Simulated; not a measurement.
# TaTe2: results and run times by method

TaTe2 has 3 atoms, and is taken here with a charge of −1 and with spin multiplicity 5, which need not be its ground state. A run at the RPA@PBE/def2-TZVPD level (161 basis functions) took 16 s, on 4 threads of an Arm Neoverse V2, building on an earlier run. Every run below took under a minute.

Neighbour distances: Ta–Te 2.66 Å. Single points, run with an electronic-structure code. Settings: def2-TZVPD (161 functions); unrestricted; no search from other starts; core potential; started from an earlier run. Each run used 4 threads of an Arm Neoverse V2.

| Method | Energy (hartree) | Correlation energy (hartree) | Wall time | Notes |
| --- | --- | --- | --- | --- |
| BLYP-D4 | −593.01213 | – | 9.0 s |  |
| PBE-D4 | −593.14992 | – | 7.5 s |  |
| r²SCAN-D4 | −593.37028 | – | 24 s |  |
| HSE06-D4 | −593.13474 | – | 22 s |  |
| PBE0-D4 | −593.13747 | – | 43 s |  |
| r²SCANh-D4 | −593.32652 | – | 52 s |  |
| MP2 | −591.66990 | −1.17078 | 12 s | 8 frozen orbitals |
| RPA@PBE | −592.00646 | −1.58612 | 16 s | 8 frozen orbitals |

No ratio to PBE-D4 is drawn for the higher levels, because of a start from an earlier run. The highest filled level lies above zero in at least one run, where the extra charge is then held only by the finite basis.

The RPA@PBE run was launched with `dft run in.yaml --threads 4 --pin off --events-out ev --progress --plain --max-ram 3916MiB`.

Each time is the wall time of a single run on a shared host, where other jobs can slow it. The program was a development build of December 2026, and later builds may differ in speed. Results belong to these settings; their convergence is not shown here.
